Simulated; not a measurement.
# C6H8B2 at 3 levels of theory: results, times and hardware

C6H8B2 (SMILES BC1=CB(C=C)C=C1) has 16 atoms, and is taken here as neutral and with spin multiplicity 1. A run at the CCSD(T)/def2-SVP level (152 basis functions) finished in 97 s, on 2 threads of an Intel Xeon at 2.5 GHz (Skylake/Cascade Lake). Every run below took under five minutes.

Neighbour distances: C–C 1.36 to 1.52 Å, B–C 1.54 to 1.62 Å, C–H 1.10 to 1.11 Å, B–H 1.22 Å. Single points, run with an electronic-structure code. Hardware for each run: 2 threads of an Intel Xeon at 2.5 GHz (Skylake/Cascade Lake).

| Method | Basis | Energy (hartree) | Correlation energy (hartree) | Wall time | Notes |
| --- | --- | --- | --- | --- | --- |
| MP2 | def2-TZVPP (360 functions) | −282.38523 | −1.12793 | 50 s | 8 frozen orbitals |
| CCSD(T) | def2-SVP (152 functions) | −282.00085 | −1.04728 | 97 s | 8 frozen orbitals |

No ratio is drawn from the two times, since the runs differ in settings.

Another geometry was used too. Neighbour distances: C–C 1.34 to 1.50 Å, B–C 1.54 to 1.59 Å, C–H 1.08 to 1.09 Å, B–H 1.17 Å. Single point, computed with an electronic-structure code. Settings: def2-SVP (152 functions); no search from other starts. r²SCAN-D4 took 6.9 s on 2 threads of an Intel Xeon at 2.5 GHz (Skylake/Cascade Lake). Result: energy −282.66917 hartree, HOMO–LUMO gap 1.77 eV.

The CCSD(T)/def2-SVP run was launched with `dft run input.yaml --threads 2 --pin off --max-ram 5220MiB --events-out events.jsonl --progress --plain --runs-dir runs`.

Each time is the wall time of a single run on a host shared with other jobs, which makes it rough. The times of the program are those of a development build of December 2026. Unless noted, its times include a search for a lower state from other starts. The results hold for the settings shown, and need not be converged.
